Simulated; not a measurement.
# WCl4F2 at 11 levels of theory: results, times and hardware

WCl4F2 (SMILES [F][W]([F])([Cl])([Cl])([Cl])[Cl]) has 7 atoms, and is taken here as neutral and with spin multiplicity 1. A run at the CCSD(T)/def2-SVP level (132 basis functions) needed 28 s, on 4 threads of an Intel Xeon Platinum 8259CL (Cascade Lake).

Neighbour distances: W–Cl 2.27 to 2.28 Å, W–F 1.85 Å. Single points, run with an electronic-structure code. Settings: core potential. Each one ran with 4 threads of an Intel Xeon Platinum 8259CL (Cascade Lake).

| Method | Basis | Energy (hartree) | Correlation energy (hartree) | HOMO–LUMO gap (eV) | Dipole (D) | Wall time | Notes |
| --- | --- | --- | --- | --- | --- | --- | --- |
| BLYP-D4 | def2-TZVPP (286 functions) | −2108.00535 | – | 2.59 | – | 4.0 s |  |
| revPBE-D4 | def2-TZVPP (286 functions) | −2107.70367 | – | 2.66 | – | 4.2 s |  |
| B97M-V | def2-TZVPP (286 functions) | −2107.46351 | – | 3.01 | – | 12 s |  |
| r²SCAN-D4 | def2-TZVPP (286 functions) | −2107.86053 | – | 2.91 | 0.96 | 9.0 s | also forces |
| BHLYP-D4 | def2-TZVPP (286 functions) | −2107.77107 | – | 6.39 | – | 8.0 s |  |
| HSE06-D4 | def2-TZVPP (286 functions) | −2107.15865 | – | 3.73 | – | 9.0 s |  |
| PBE0-D4 | def2-TZVPP (286 functions) | −2107.19746 | – | 4.49 | – | 7.5 s |  |
| B2PLYP | def2-TZVPP (286 functions) | −2107.25709 | – | – | – | 13 s | 22 frozen orbitals |
| MP2 | def2-TZVPP (286 functions) | −2105.38859 | −1.79074 | – | – | 10 s | 22 frozen orbitals |
| RPA@PBE | def2-TZVPP (286 functions) | −2106.15661 | −2.69778 | – | – | 12 s | 22 frozen orbitals |
| CCSD(T) | def2-SVP (132 functions) | −2104.02020 | −1.35430 | – | – | 28 s | 22 frozen orbitals |

On like hardware and at like settings, B2PLYP/def2-TZVPP took about 3.2 times as long as BLYP-D4/def2-TZVPP, MP2/def2-TZVPP about 2.5 times and RPA@PBE/def2-TZVPP about 2.9 times. No ratio to BLYP-D4/def2-TZVPP is drawn for r²SCAN-D4/def2-TZVPP or CCSD(T)/def2-SVP, since the runs differ in settings.

The CCSD(T)/def2-SVP run was launched with `dft run in.yaml --threads 4 --pin off --events-out ev --progress --plain --max-ram 11315MiB`.

Each time is the wall time of a single run on a shared host, where other jobs can slow it. The times of the program are those of a development build of December 2026. Unless noted, its times include a search for a lower state from other starts. Results belong to these settings; their convergence is not shown here.
